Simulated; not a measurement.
# What PBE and CCSDT(Q) cost for GaNHS

GaNHS has 4 atoms, and is taken here with a charge of +1 and with spin multiplicity 5, which need not be its ground state. A run at the CCSDT(Q)/cc-pVDZ level (64 basis functions) finished in 94 s, on 1 thread of an Intel Xeon Platinum 8581C (Emerald Rapids). Every run below took under five minutes.

Neighbour distances: Ga–S 2.15 Å, Ga–N 1.96 Å, N–H 1.03 Å. Single points, computed with an electronic-structure code. Settings: unrestricted. Each one ran with 1 thread of an Intel Xeon Platinum 8581C (Emerald Rapids).

| Method | Basis | Energy (hartree) | Correlation energy (hartree) | Wall time | Notes |
| --- | --- | --- | --- | --- | --- |
| PBE | cc-pVDZ (64 functions) | −2377.40394 | – | 7.0 s |  |
| B97M-V | cc-pVDZ (64 functions) | −2377.44528 | – | 27 s |  |
| r²SCAN | cc-pVDZ (64 functions) | −2377.86707 | – | 16 s |  |
| HF | cc-pVDZ (64 functions) | −2375.44442 | – | 6.5 s |  |
| B3LYP | cc-pVDZ (64 functions) | −2377.99492 | – | 11 s |  |
| PBE0 | cc-pVDZ (64 functions) | −2377.47708 | – | 9.5 s |  |
| ωB97M-V | cc-pVDZ (64 functions) | −2377.78211 | – | 31 s |  |
| B2PLYP | cc-pVDZ (64 functions) | −2377.32493 | – | 13 s | 20 frozen orbitals |
| MP2 | STO-3G (33 functions) | −2348.28841 | −0.04756 | 7.0 s | 20 frozen orbitals |
| RPA@PBE | cc-pVDZ (64 functions) | −2375.87161 | −0.48521 | 17 s | 20 frozen orbitals |
| CCSD(T) | cc-pVDZ (64 functions) | −2375.73400 | −0.28958 | 23 s | 20 frozen orbitals |
| CCSDT(Q) | cc-pVDZ (64 functions) | −2375.73690 | −0.29247 | 94 s | 20 frozen orbitals |

No ratio to PBE/cc-pVDZ is drawn for the higher levels, because of different settings or searches for a lower state. ⟨S²⟩ of the unrestricted determinant reaches 6.44, against 6.00 for a pure spin state. CCSDT(Q)/cc-pVDZ lies 2.90 millihartree below CCSD(T)/cc-pVDZ. The T1 diagnostic reaches 0.051, so coupled cluster is less dependable here than usual.

The CCSDT(Q)/cc-pVDZ run was launched with `dft run in.yaml --threads 1 --pin off --events-out ev --progress --plain --max-ram 2393MiB`.

Times are wall-clock times, each measured once on a host shared with other jobs, which makes it rough. The program was a development build of December 2026, and later builds may differ in speed. Unless noted, its times include a search for a lower state from other starts. Results belong to these settings; their convergence is not shown here.
